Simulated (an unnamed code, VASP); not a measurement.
# The cost of calculations on K2PdC2

The system is a crystal of composition K2PdC2. A relaxation of cell and atoms at the r²SCAN+rVV10 level (10 atoms, 4×4×4 k mesh) took 73 s in the unnamed code, on 4 threads of an Arm Neoverse V2.

Starting cell: 10 atoms, space group Cmcm, edges of 6.968, 6.968 and 5.800 Å, angles of 90°, 90° and 132.4°, 20.80 Å³ per atom. Relaxation of cell and atoms, computed with the unnamed code. Settings: plane waves to 500 eV with PAW; a 4×4×4 k mesh; no spin polarisation. r²SCAN+rVV10 took 73 s on 4 threads of an Arm Neoverse V2. Result: relaxed volume 20.63 Å³/atom, gap 0.72 eV.

The cell is the same as at the start above. Single point with forces, stress and fields on a grid, run with VASP 6.6.1. Settings: plane waves to 600 eV with PAW (C, K_sv, Pd); a 4×4×4 k mesh; no spin polarisation; PBEsol. Result: gap 0.55 eV, pressure 0.2 GPa, largest force 0.121 eV/Å.

The r²SCAN+rVV10 run was launched with `dft run input.yaml --threads 4 --pin off --max-ram 4608MiB --backend cpu --events-out ev --progress --plain --runs-dir out`.

Times are wall-clock times, each measured once on a shared host, where other jobs can slow it. The times of the unnamed code are those of a development build of December 2026. Gaps are read on the k mesh, which can miss the band edges. The results hold for the settings shown, and need not be converged.
